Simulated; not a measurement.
# What r²SCAN and CCSD(T) cost for CFOSi

CFOSi (SMILES FC1=[Si+]O1) has 4 atoms, and is taken here with a charge of +1 and with spin multiplicity 1. A run at the CCSD(T)/def2-TZVPP level (135 basis functions) finished in 32 s, on 1 thread of an AMD EPYC 7R43 (Zen 3).

Neighbour distances: Si–O 1.88 Å, Si–C 1.90 Å, C–F 1.26 Å, C–O 1.26 Å. Single points, run with an electronic-structure code. Each run used 1 thread of an AMD EPYC 7R43 (Zen 3).
- PBE0 (def2-TZVPD, 160 functions; also forces): 6.3 s; energy −502.05851 hartree, HOMO–LUMO gap 5.41 eV
- CCSD(T) (def2-TZVPP, 135 functions; 8 frozen orbitals): 32 s; energy −501.59629 hartree, correlation energy −0.73456 hartree

No cost ratio is given, since the runs differ in settings.

Another geometry was used too. Neighbour distances: Si–O 1.96 Å, Si–C 1.91 Å, C–F 1.27 Å, C–O 1.24 Å. Single point, computed with an electronic-structure code. Settings: def2-SVP (60 functions); no search from other starts. r²SCAN-D4 took 1.5 s on 1 thread of an AMD EPYC 7R43 (Zen 3). Result: energy −501.90744 hartree, HOMO–LUMO gap 3.33 eV.

The CCSD(T)/def2-TZVPP run was launched with `dft run input.yaml --threads 1 --pin off --max-ram 2610MiB --events-out events.jsonl --progress --plain --runs-dir runs`.

Each time is the wall time of a single run on a shared host, where other jobs can slow it. The program was a development build of December 2026, and later builds may differ in speed. Unless noted, its times include a search for a lower state from other starts. Results belong to these settings; their convergence is not shown here.
